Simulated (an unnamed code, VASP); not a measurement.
# CeAuAl3: results and run times by method

The system is a crystal of composition CeAuAl3. A run at the r²SCAN level (5 atoms, 10×10×10 k mesh) took 33 s in the unnamed code, on 4 threads of an Arm Neoverse V2.

Cell: 5 atoms, space group I4mm, edges of 6.263 Å, angles of 139.5°, 139.5° and 58.6°, 20.52 Å³ per atom. Single point with forces, stress and populations, run with VASP 6.6.1. Settings: plane waves to 500 eV with PAW (Al, Au, Ce); a 6×6×6 k mesh; spin-polarised; PBE. Result: no gap, pressure −0.4 GPa, largest force 0.024 eV/Å, net moment 0.88 μB.

Another cell: 5 atoms, space group I4mm, edges of 6.254 Å, angles of 139.6°, 139.6° and 58.5°, 20.37 Å³ per atom. Single point with forces and stress, run with the unnamed code. Settings: plane waves to 500 eV with PAW; a 10×10×10 k mesh; no spin polarisation. r²SCAN took 33 s on 4 threads of an Arm Neoverse V2. Result: no gap, pressure −1.7 GPa, largest force 0.077 eV/Å.

The r²SCAN run was launched with `dft run input.yaml --threads 4 --pin off --max-ram 7168MiB --backend cpu --events-out ev --progress --plain --runs-dir out`.

Each time is the wall time of a single run on a host shared with other jobs, which makes it rough. The unnamed code was a development build of December 2026, and later builds may differ in speed. Some runs may not have reached the lowest state. Results belong to these settings; their convergence is not shown here.
